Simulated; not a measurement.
# What r²SCAN and CCSD(T) cost for C4H3N3S

C4H3N3S (SMILES N#Cc1cn(S)cn1) has 11 atoms, and is taken here as neutral and with spin multiplicity 1. A run at the CCSD(T)/def2-SVP level (131 basis functions) finished in 38 s, on 2 threads of an Arm Neoverse V2.

Neighbour distances include: N–S 1.73 Å, C–N 1.17 to 1.39 Å, C–C 1.39 to 1.43 Å, S–H 1.37 Å. Single points, computed with an electronic-structure code. Each run used 2 threads of an Arm Neoverse V2.
- PBE0 (def2-SVPD, 191 functions; also forces): 9.3 s; energy −715.78912 hartree, HOMO–LUMO gap 6.08 eV, dipole 6.96 D
- MP2 (def2-TZVPP, 301 functions; 12 frozen orbitals): 15 s; energy −715.55465 hartree, correlation energy −1.37787 hartree
- CCSD(T) (def2-SVP, 131 functions; 12 frozen orbitals): 38 s; energy −714.88096 hartree, correlation energy −1.20210 hartree

No ratio to PBE0/def2-SVPD is drawn for MP2/def2-TZVPP or CCSD(T)/def2-SVP, since the runs differ in settings.

Another geometry was used too. Neighbour distances include: N–S 1.71 Å, C–N 1.15 to 1.37 Å, C–C 1.37 to 1.41 Å, S–H 1.34 Å. Single point, computed with an electronic-structure code. Settings: def2-SVP (131 functions); no search from other starts. r²SCAN-D4 took 2.8 s on 2 threads of an Arm Neoverse V2. Result: energy −716.06670 hartree, HOMO–LUMO gap 4.81 eV.

The CCSD(T)/def2-SVP run was launched with `dft run input.yaml --threads 2 --pin off --max-ram 5220MiB --events-out events.jsonl --progress --plain --runs-dir runs`.

Times are wall-clock times, each measured once on a host shared with other jobs, which makes it rough. The times of the program are those of a development build of December 2026. Unless noted, its times include a search for a lower state from other starts. Results belong to these settings; their convergence is not shown here.
